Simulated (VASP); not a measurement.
# Timings for NdCoO3: PBE, r²SCAN and more

The system is a crystal of composition NdCoO3. A run at the r²SCAN level (5 atoms, 5×5×5 k mesh) finished in 7.0 min in VASP, with 1 MPI rank on an Intel Xeon Platinum 8488C (Sapphire Rapids). Every run below took under ten minutes.

Cell: 5 atoms, space group Pm-3m, edges of 3.770 Å, angles of 90°, 10.72 Å³ per atom. Single points, computed with VASP 6.6.1. Settings: a 5×5×5 k mesh.

| Method | Basis | Gap (eV) | Pressure (GPa) | Net moment (μB) | Wall time | Hardware | Notes |
| --- | --- | --- | --- | --- | --- | --- | --- |
| PBE | PAW (Co, Nd, O), 520 eV | none | 1.3 | 1.91 | 2.2 min | 1 MPI rank, Intel Xeon 6975P-C (Granite Rapids) | spin-polarised; also populations |
| PBEsol+U | PAW (Co, Nd, O), 520 eV | none | −10.2 | – | 52 s | 1 MPI rank, Intel Xeon Platinum 8488C (Sapphire Rapids) | U = 8 eV on Nd, 8 eV on Co; no spin polarisation |
| r²SCAN | PAW (Co, Nd, O), 800 eV | none | −3.6 | 2.44 | 7.0 min | 1 MPI rank, Intel Xeon Platinum 8488C (Sapphire Rapids) | spin-polarised; also populations and fields on a grid |

No ratio to PBE is drawn for r²SCAN, since the runs differ in hardware and settings. The time of r²SCAN includes a first step with PBE, which took 2.3 min. A busy host probably lengthened the run of r²SCAN.

Each step of the r²SCAN run was launched with `mpirun -np 1 vasp_std > vasp.out`.

Each time is the wall time of a single run on a host shared with other jobs, which makes it rough. Some runs may not have reached the lowest state. Results belong to these settings; their convergence is not shown here.
